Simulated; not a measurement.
# The cost of calculations on C2H3SSi

C2H3SSi has 7 atoms, and is taken here with a charge of −1 and with spin multiplicity 1. A run at the CCSD(T)/def2-TZVPPD level (224 basis functions) finished in 1.7 min, on 2 threads of an Arm Neoverse V2.

Neighbour distances: Si–S 2.17 Å, C–S 1.57 Å, Si–C 1.96 Å, C–H 1.09 to 1.10 Å. Single points, run with an electronic-structure code. Settings: def2-TZVPPD (224 functions). Each run used 2 threads of an Arm Neoverse V2.

| Method | Energy (hartree) | Correlation energy (hartree) | HOMO–LUMO gap (eV) | Wall time | Notes |
| --- | --- | --- | --- | --- | --- |
| PBE-D4 | −765.23273 | – | – | 3.7 s |  |
| r²SCAN-D4 | −765.53887 | – | – | 8.5 s |  |
| B3LYP-D4 | −765.68674 | – | – | 4.7 s |  |
| PBE0-D4 | −765.27825 | – | 2.33 | 4.9 s |  |
| ωB97M-V | −765.54605 | – | – | 16 s |  |
| CCSD(T) | −764.54421 | −0.72687 | – | 1.7 min | 12 frozen orbitals |

At the same numerical settings on the same kind of machine, r²SCAN-D4 took about 2.3 times as long as PBE-D4, ωB97M-V about 4.2 times and CCSD(T) about 28 times. The highest filled level lies above zero in at least one run, where the extra charge is then held only by the finite basis.

The CCSD(T) run was launched with `dft run in.yaml --threads 2 --pin off --events-out ev --progress --plain --max-ram 4352MiB`.

Each time is the wall time of a single run on a shared host, where other jobs can slow it. The times of the program are those of a development build of December 2026. Unless noted, its times include a search for a lower state from other starts. Results belong to these settings; their convergence is not shown here.
